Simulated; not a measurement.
# How long does MP2 take for La5?

La5 has 5 atoms, and is taken here as neutral and with spin multiplicity 4, which need not be its ground state. A run at the MP2/def2-TZVP level (200 basis functions) needed 9.0 s, on 4 threads of an Arm Neoverse V2, building on an earlier run. Every run below took under five minutes.

Neighbour distances: La–La 3.33 to 3.65 Å. Single points, run with an electronic-structure code. Settings: def2-TZVP (200 functions); unrestricted; no search from other starts; core potential; started from an earlier run. Hardware for each run: 4 threads of an Arm Neoverse V2.
- PBE-D4: 42 s; energy −157.87773 hartree
- r²SCAN-D4: 1.7 min; energy −157.82013 hartree
- CAM-B3LYP-D4: 72 s; energy −157.44203 hartree
- PBE0-D4: 52 s; energy −157.73050 hartree
- PBE-QIDH (no frozen orbitals): 70 s; energy −157.33847 hartree
- MP2 (no frozen orbitals): 9.0 s; energy −156.61959 hartree, correlation energy −1.08095 hartree

No ratio to PBE-D4 is drawn for the higher levels, because of a start from an earlier run. ⟨S²⟩ of the unrestricted determinant reaches 7.55, against 3.75 for a pure spin state.

The MP2 run was launched with `dft run in.yaml --threads 4 --pin off --events-out ev --progress --plain --max-ram 4787MiB`.

Each time is the wall time of a single run on a shared host, where other jobs can slow it. The times of the program are those of a development build of December 2026. Results belong to these settings; their convergence is not shown here.
